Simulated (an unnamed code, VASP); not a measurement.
# TlGeCl3: PBEsol and r²SCAN

The system is a crystal of composition TlGeCl3. A relaxation of cell and atoms at the r²SCAN+rVV10 level (10 atoms, 4×4×4 k mesh) needed 5.5 min in the unnamed code, on 4 threads of an Intel Xeon Platinum 8488C (Sapphire Rapids).

Starting cell: 10 atoms, space group R-3, edges of 8.034 Å, angles of 52.4°, 30.09 Å³ per atom. Relaxation of cell and atoms, run with the unnamed code. Settings: plane waves to 500 eV with PAW; a 4×4×4 k mesh; no spin polarisation. r²SCAN+rVV10 took 5.5 min on 4 threads of an Intel Xeon Platinum 8488C (Sapphire Rapids). Result: relaxed volume 28.75 Å³/atom, gap 2.82 eV.

The cell is the same as at the start above. Single point with forces and stress, computed with VASP 6.6.1. Settings: plane waves to 500 eV with PAW (Cl, Ge_d, Tl_d); a 4×4×4 k mesh; no spin polarisation. PBEsol result: gap 2.28 eV, pressure −0.1 GPa.

The r²SCAN+rVV10 run was launched with `dft run input.yaml --threads 4 --pin off --max-ram 4608MiB --backend cpu --events-out ev --progress --plain --runs-dir out`.

Each time is the wall time of a single run on a shared host, where other jobs can slow it. The times of the unnamed code are those of a development build of December 2026. Gaps are read on the k mesh, which can miss the band edges. Results belong to these settings; their convergence is not shown here.
